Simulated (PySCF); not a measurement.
C2H5BClP at 4 levels of theory: results, times and hardware

C2H5BClP (SMILES C=CB(P)Cl) has 10 atoms, and is taken here as neutral and with spin multiplicity 1. An NMR calculation at the B3LYP/pcSseg-2 level (264 basis functions) took 53 s in PySCF, on 1 thread of an Arm Neoverse N1.

Neighbour distances include: B–Cl 1.77 Å, B–P 1.91 Å, C–C 1.34 Å, B–C 1.55 Å. NMR calculations, run with PySCF 2.14.0 (with in-house routines). Settings: pcSseg-2 (264 functions); density fitting.

Method  Mean C shielding (ppm)  Mean H shielding (ppm)  HOMO–LUMO gap (eV)  Wall time  Hardware
LDA     19.6                    25.31                   3.09                51 s       1 thread, Arm Neoverse N1
PBE     25.6                    25.87                   3.19                63 s       1 thread, Arm Neoverse N1
B3LYP   24.8                    26.20                   4.78                53 s       1 thread, Arm Neoverse N1
PBE0    29.0                    25.94                   5.17                20 s       1 thread, Arm Neoverse V2

With matching settings and hardware, B3LYP took about 0.85 times as long as PBE. A ratio under one can come from fewer iterations or a quieter host. No ratio to PBE is drawn for PBE0, since the runs differ in hardware.

Each time is the wall time of a single run on a host shared with other jobs, which makes it rough. The results hold for the settings shown, and need not be converged.
